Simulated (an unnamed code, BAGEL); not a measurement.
# What HF and RPA@PBE cost for CH7NSi

CH7NSi has 10 atoms, and is taken here with a charge of −1 and with spin multiplicity 2. A run at the RPA@PBE/cc-pVDZ level (81 basis functions) finished in 12 s in the unnamed code, on 1 thread of an Arm Neoverse N1. Every run below took under a minute.

Neighbour distances include: Si–N 1.72 Å, C–N 1.45 Å, Si–H 1.49 to 1.50 Å, N–H 1.01 Å. Single point, run with the unnamed code. Settings: cc-pVDZ (81 functions); unrestricted; density fitting. RPA@PBE (7 frozen orbitals) took 12 s on 1 thread of an Arm Neoverse N1. Result: energy −385.92857 hartree, correlation energy −0.77490 hartree.

The geometry is the same as above. Single point, computed with BAGEL 1.2.2. Settings: def2-SVPD (120 functions); unrestricted; density fitting with qzvpp-jkfit. HF took 4.2 s on 1 thread of an Arm Neoverse V1. Result: energy −385.08786 hartree.

The RPA@PBE/cc-pVDZ run was launched with `dft run molecule.yaml --threads 1 --pin off --max-ram 2610MiB --events-out events.jsonl --progress --plain --runs-dir runs`.

Each time is the wall time of a single run on a shared host, where other jobs can slow it. The times of the unnamed code are those of a development build of December 2026. Unless noted, its times include a search for a lower state from other starts. The results hold for the settings shown, and need not be converged.
